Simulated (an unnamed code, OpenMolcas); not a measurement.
# CH3BFN at 14 levels of theory: results, times and hardware

CH3BFN (SMILES FB1CN1) has 7 atoms, and is taken here as neutral and with spin multiplicity 1. A run at the CCSD(T)/def2-TZVPP level (166 basis functions) needed 31 s in the unnamed code, on 2 threads of an Arm Neoverse V2.

Neighbour distances include: B–F 1.31 Å, C–N 1.50 Å, B–N 1.34 Å, B–C 1.54 Å. Single points, computed with the unnamed code. Hardware for each run: 2 threads of an Arm Neoverse V2.

| Method | Basis | Energy (hartree) | Correlation energy (hartree) | HOMO–LUMO gap (eV) | Dipole (D) | Wall time | Notes |
| --- | --- | --- | --- | --- | --- | --- | --- |
| LDA | def2-TZVPP (166 functions) | −217.75153 | – | 6.44 | – | 0.80 s |  |
| revPBE-D4 | def2-TZVPP (166 functions) | −219.41867 | – | 6.43 | – | 1.4 s |  |
| B97M-V | def2-TZVPP (166 functions) | −219.44297 | – | 7.00 | – | 6.0 s |  |
| r²SCAN-D4 | def2-TZVPP (166 functions) | −219.36292 | – | 7.30 | 1.76 | 3.3 s | also forces |
| HSE06-D4 | def2-TZVPP (166 functions) | −219.22626 | – | 7.86 | – | 1.9 s |  |
| LC-ωPBE | def2-TZVPP (166 functions) | −219.33970 | – | 13.38 | – | 1.7 s |  |
| PBE0-D4 | def2-TZVPP (166 functions) | −219.23726 | – | 8.62 | – | 1.8 s |  |
| B2PLYP | def2-TZVPP (166 functions) | −219.31972 | – | – | – | 3.1 s | 4 frozen orbitals |
| MP2 | def2-QZVPP (318 functions) | −219.08413 | −0.76937 | – | – | 10 s | 4 frozen orbitals |
| RPA@PBE | def2-TZVPP (166 functions) | −219.38164 | −1.11707 | – | – | 3.0 s | 4 frozen orbitals |
| CCSD(T) | def2-TZVPP (166 functions) | −219.06281 | −0.75822 | – | – | 31 s | 4 frozen orbitals |

With matching settings and hardware, B2PLYP/def2-TZVPP took about 2.2 times as long as revPBE-D4/def2-TZVPP, RPA@PBE/def2-TZVPP about 2.1 times and CCSD(T)/def2-TZVPP about 22 times. No ratio to revPBE-D4/def2-TZVPP is drawn for r²SCAN-D4/def2-TZVPP or MP2/def2-QZVPP, since the runs differ in settings.

Another geometry was used too. Neighbour distances include: B–F 1.32 Å, C–N 1.48 Å, B–N 1.35 Å, B–C 1.54 Å. Single points, computed with OpenMolcas 26.06. Each one ran with 1 thread of an Arm Neoverse V2.

| Method | Basis | Energy (hartree) | Correlation energy (hartree) | HOMO–LUMO gap (eV) | Dipole (D) | Notes |
| --- | --- | --- | --- | --- | --- | --- |
| PBE | 6-311+G** (106 functions) | −219.19482 | – | 5.87 | 1.89 | also forces |
| HF | def2-SVP (71 functions) | −218.04483 | – | 15.82 | 1.89 | also forces |
| PBE0 | def2-SVP (71 functions) | −218.98023 | – | 9.12 | 1.89 | also forces |
| MP2 | def2-SVP (71 functions) | −218.61024 | −0.56541 | – | – | 4 frozen orbitals |

The CCSD(T)/def2-TZVPP run was launched with `dft run in.yaml --threads 2 --pin off --events-out ev --progress --plain --max-ram 4352MiB`.

Times are wall-clock times, each measured once on a host shared with other jobs, which makes it rough. The unnamed code was a development build of December 2026, and later builds may differ in speed. Unless noted, its times include a search for a lower state from other starts. Results belong to these settings; their convergence is not shown here.
